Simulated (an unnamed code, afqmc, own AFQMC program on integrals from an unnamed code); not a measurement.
LiSi at 14 levels of theory: results, times and hardware

LiSi has 2 atoms, and is taken here with a charge of +1 and with spin multiplicity 1. A run at the full CI/cc-pVTZ level (64 basis functions) took 6.5 s in the unnamed code, on 1 thread of an Arm Neoverse V1.

Neighbour distances: Li–Si 2.44 Å. Single points, run with the unnamed code.

Method    Basis                     Energy (hartree)  Correlation energy (hartree)  Wall time  Hardware                         Notes
PBE       cc-pVTZ (64 functions)    −296.50525        –                             8.5 s      1 thread, Arm Neoverse V1        unrestricted
B97M-V    cc-pVTZ (64 functions)    −296.62364        –                             31 s       1 thread, Arm Neoverse V1        unrestricted
r²SCAN    cc-pVTZ (64 functions)    −296.64431        –                             21 s       1 thread, Arm Neoverse V1        unrestricted
HF        cc-pVTZ (64 functions)    −296.10950        –                             1.2 s      1 thread, Arm Neoverse V1        unrestricted
B3LYP     cc-pVTZ (64 functions)    −296.70678        –                             10 s       1 thread, Arm Neoverse V1        unrestricted
PBE0      cc-pVTZ (64 functions)    −296.53824        –                             4.6 s      1 thread, Arm Neoverse V1        unrestricted
ωB97M-V   cc-pVTZ (64 functions)    −296.65211        –                             21 s       1 thread, Arm Neoverse V1        unrestricted
PBE-QIDH  cc-pVTZ (64 functions)    −296.44141        –                             5.5 s      1 thread, Arm Neoverse V1        6 frozen orbitals; unrestricted
RPA@PBE   cc-pVTZ (64 functions)    −296.24488        −0.14575                      14 s       1 thread, Arm Neoverse V1        6 frozen orbitals; unrestricted
CCSD(T)   cc-pVTZ (64 functions)    −296.18446        −0.07495                      7.0 s      1 thread, Arm Neoverse V1        6 frozen orbitals; unrestricted
CCSDT     def2-TZVP (51 functions)  −296.17155        −0.09683                      1.4 s      1 thread, AMD EPYC 7B13 (Zen 3)  6 frozen orbitals
CCSDT(Q)  cc-pVTZ (64 functions)    −296.18084        −0.09948                      5.5 s      1 thread, Arm Neoverse V1        6 frozen orbitals
full CI   cc-pVTZ (64 functions)    −296.18099        –                             6.5 s      1 thread, Arm Neoverse V1        6 frozen orbitals

At the same numerical settings on the same kind of machine, full CI/cc-pVTZ took about 1.2 times as long as CCSDT(Q)/cc-pVTZ. ⟨S²⟩ of the unrestricted determinant reaches 0.97, against 0.00 for a pure spin state. The T1 diagnostic reaches 0.057, so coupled cluster is less dependable here than usual.

The geometry is the same as above. Single point, run with afqmc (an in-house AFQMC program). Settings: cc-pVDZ (32 functions); unrestricted; 4 correlated electrons; integrals made beforehand. AFQMC/CISD (phaseless, with the CISD trial state; statistical error 0.12 millihartree) result: energy −296.15766 hartree.

The full CI/cc-pVTZ run was launched with:
    dft run in.yaml --threads 1 --pin off --events-out ev --progress --plain --max-ram 2393MiB

Each time is the wall time of a single run on a host shared with other jobs, which makes it rough. The times of the unnamed code are those of a development build of December 2026. Unless noted, its times include a search for a lower state from other starts. The results hold for the settings shown, and need not be converged.
